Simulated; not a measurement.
Timings for CH5GeNSSi: BLYP, CCSD(T) and more

CH5GeNSSi has 10 atoms, and is taken here as neutral and with spin multiplicity 1. A run at the CCSD(T)/def2-TZVPP level (264 basis functions) needed 3.7 min, on 4 threads of an Arm Neoverse V2. Every run below took under five minutes.

Neighbour distances include: Ge–S 2.29 Å, Ge–N 2.20 Å, Si–S 2.12 Å, C–N 1.14 Å. Single points, computed with an electronic-structure code. Each run used 4 threads of an Arm Neoverse V2.

Method      Basis                       Energy (hartree)  Correlation energy (hartree)  HOMO–LUMO gap (eV)  Dipole (D)  Wall time  Notes
BLYP-D4     def2-TZVPP (264 functions)  −2860.65886       –                             3.09                –           2.4 s
revPBE-D4   def2-TZVPP (264 functions)  −2860.31897       –                             3.13                –           2.1 s
B97M-V      def2-TZVPP (264 functions)  −2860.03717       –                             3.60                –           10 s
r²SCAN-D4   def2-TZVPP (264 functions)  −2860.49211       –                             3.52                5.73        5.5 s      also forces
HSE06-D4    def2-TZVPP (264 functions)  −2859.95840       –                             4.28                –           4.2 s
PBE0-D4     def2-TZVPP (264 functions)  −2859.97733       –                             5.05                –           4.0 s
r²SCANh-D4  def2-TZVPP (264 functions)  −2860.47375       –                             4.25                –           6.5 s
B2PLYP      def2-TZVPP (264 functions)  −2859.91958       –                             –                   –           6.5 s      21 frozen orbitals
MP2         def2-QZVPP (493 functions)  −2858.39489       −1.20514                      –                   –           29 s       21 frozen orbitals
RPA@PBE     def2-TZVPP (264 functions)  −2858.51297       −1.47161                      –                   –           5.5 s      21 frozen orbitals
CCSD(T)     def2-TZVPP (264 functions)  −2858.10034       −0.97645                      –                   –           3.7 min    21 frozen orbitals

On like hardware and at like settings, B2PLYP/def2-TZVPP took about 2.7 times as long as BLYP-D4/def2-TZVPP, RPA@PBE/def2-TZVPP about 2.3 times and CCSD(T)/def2-TZVPP about 91 times. No ratio to BLYP-D4/def2-TZVPP is drawn for r²SCAN-D4/def2-TZVPP or MP2/def2-QZVPP, since the runs differ in settings.

The CCSD(T)/def2-TZVPP run was launched with:
    dft run in.yaml --threads 4 --pin off --events-out ev --progress --plain --max-ram 10444MiB

Each time is the wall time of a single run on a shared host, where other jobs can slow it. The times of the program are those of a development build of December 2026. Unless noted, its times include a search for a lower state from other starts. The results hold for the settings shown, and need not be converged.
